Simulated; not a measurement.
How long does PBE0 take for C8H8CuN2O2?

C8H8CuN2O2 has 21 atoms, and is taken here with a charge of −1 and with spin multiplicity 3, which need not be its ground state. A run at the PBE0-D4/def2-TZVP level (465 basis functions) finished in 8.1 s, on one NVIDIA H100 GPU and 2 threads of an AMD EPYC 7R13 (Zen 3). Every run below took under a minute.

Neighbour distances include: Cu–O 1.96 Å, Cu–N 1.97 Å, C–O 1.29 Å, C–N 1.31 Å. Single points, run with an electronic-structure code. Settings: def2-TZVP (465 functions); unrestricted; no search from other starts; density fitting. Each run used one NVIDIA H100 GPU and 2 threads of an AMD EPYC 7R13 (Zen 3).

Method     Energy (hartree)  Wall time  Notes
PBE-D4     −2209.56024       8.6 s      started from an earlier run
r²SCAN-D4  −2210.14393       11 s       started from an earlier run
PBE0-D4    −2209.55772       8.1 s

No ratio to PBE-D4 is drawn for r²SCAN-D4 or PBE0-D4, because of different settings or a start from an earlier run. The highest filled level lies above zero in at least one run, where the extra charge is then held only by the finite basis.

The PBE0-D4 run was launched with:
    dft run in.yaml --threads 2 --pin off --events-out ev --progress --plain --max-ram 32768MiB --backend cuda --devices 0, --max-vram 18GiB

Times are wall-clock times, each measured once on a shared host, where other jobs can slow it. Other jobs may have used the GPU too. The times of the program are those of a development build of December 2026. The results hold for the settings shown, and need not be converged.
